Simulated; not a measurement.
# YCl3 at 3 levels of theory: results, times and hardware

YCl3 has 4 atoms, and is taken here with a charge of −1 and with spin multiplicity 2. A run at the PBE0-D4/def2-TZVPD level (178 basis functions) finished in 5.5 s, on 4 threads of an Arm Neoverse V1, building on an earlier run. Every run below took under a minute.

Neighbour distances: Y–Cl 2.44 Å. Single points, run with an electronic-structure code. Settings: def2-TZVPD (178 functions); unrestricted; no search from other starts; core potential; started from an earlier run. Each one ran with 4 threads of an Arm Neoverse V1.

| Method | Energy (hartree) | Wall time |
| --- | --- | --- |
| PBE-D4 | −1418.73268 | 3.9 s |
| r²SCAN-D4 | −1419.22234 | 11 s |
| PBE0-D4 | −1418.83059 | 5.5 s |

No ratio to PBE-D4 is drawn for r²SCAN-D4 or PBE0-D4, because of a start from an earlier run. The highest filled level lies above zero in at least one run, where the extra charge is then held only by the finite basis.

The PBE0-D4 run was launched with `dft run in.yaml --threads 4 --pin off --events-out ev --progress --plain --max-ram 3916MiB`.

Each time is the wall time of a single run on a shared host, where other jobs can slow it. The times of the program are those of a development build of December 2026. The results hold for the settings shown, and need not be converged.
